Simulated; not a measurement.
# Pd3NiAl4: results and run times by method

The system is a crystal of composition Pd3NiAl4. A run at the r²SCAN level (8 atoms, 10×10×10 k mesh) needed 37 s, on 4 threads of an Arm Neoverse V2. Every run below took under a minute.

Cell: 8 atoms, space group Im-3m, edges of 5.261 Å, angles of 109.5°, 14.01 Å³ per atom. Single points with forces and stress, computed with an electronic-structure code. Settings: no spin polarisation. Each run used 4 threads of an Arm Neoverse V2.
- LDA (plane waves to 420 eV with PAW; 10×10×10 mesh; also bands on a path, DOS, Bader charges, populations and fields on a grid): 26 s; no gap, pressure −9.5 GPa
- PBE (plane waves to 420 eV with PAW; 6×6×6 mesh): 1.2 s; no gap, pressure −0.1 GPa
- r²SCAN (plane waves to 500 eV with PAW; 10×10×10 mesh; also bands on a path, DOS, Bader charges, populations and fields on a grid): 37 s; no gap, pressure −4.1 GPa

No ratio to PBE is drawn for r²SCAN, since the runs differ in settings.

The r²SCAN run was launched with `dft run input.yaml --threads 4 --pin off --max-ram 8192MiB --backend cpu --events-out ev --progress --plain --runs-dir out`.

Each time is the wall time of a single run on a shared host, where other jobs can slow it. The times of the program are those of a development build of December 2026. Results belong to these settings; their convergence is not shown here.
